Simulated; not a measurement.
C6H3FSSe at 3 levels of theory: results, times and hardware

C6H3FSSe (SMILES Fc1c[se]c2ccsc12) has 12 atoms, and is taken here as neutral and with spin multiplicity 1. A run at the CCSD(T)/def2-SVP level (163 basis functions) finished in 19 s, on 4 threads of an Intel Xeon 6975P-C (Granite Rapids). Every run below took under a minute.

Neighbour distances include: C–Se 1.89 Å, C–S 1.74 to 1.75 Å, C–F 1.34 Å, C–C 1.38 to 1.43 Å. Single points, run with an electronic-structure code. Each one ran with 4 threads of an Intel Xeon 6975P-C (Granite Rapids).

Method   Basis                       Energy (hartree)  Correlation energy (hartree)  Wall time  Notes
MP2      def2-TZVPP (349 functions)  −3127.48702       −1.63274                      9.3 s      21 frozen orbitals
CCSD(T)  def2-SVP (163 functions)    −3126.44601       −1.40981                      19 s       21 frozen orbitals

No cost ratio is given, since the runs differ in settings.

Another geometry was used too. Neighbour distances include: C–Se 1.86 to 1.87 Å, C–S 1.73 Å, C–F 1.34 Å, C–C 1.36 to 1.41 Å. Single point, computed with an electronic-structure code. Settings: def2-SVP (163 functions); no search from other starts. r²SCAN-D4 took 1.3 s on 4 threads of an Intel Xeon 6975P-C (Granite Rapids). Result: energy −3129.14300 hartree.

The CCSD(T)/def2-SVP run was launched with:
    dft run input.yaml --threads 4 --pin off --max-ram 7830MiB --events-out events.jsonl --progress --plain --runs-dir runs

Times are wall-clock times, each measured once on a host shared with other jobs, which makes it rough. The program was a development build of December 2026, and later builds may differ in speed. Unless noted, its times include a search for a lower state from other starts. The results hold for the settings shown, and need not be converged.
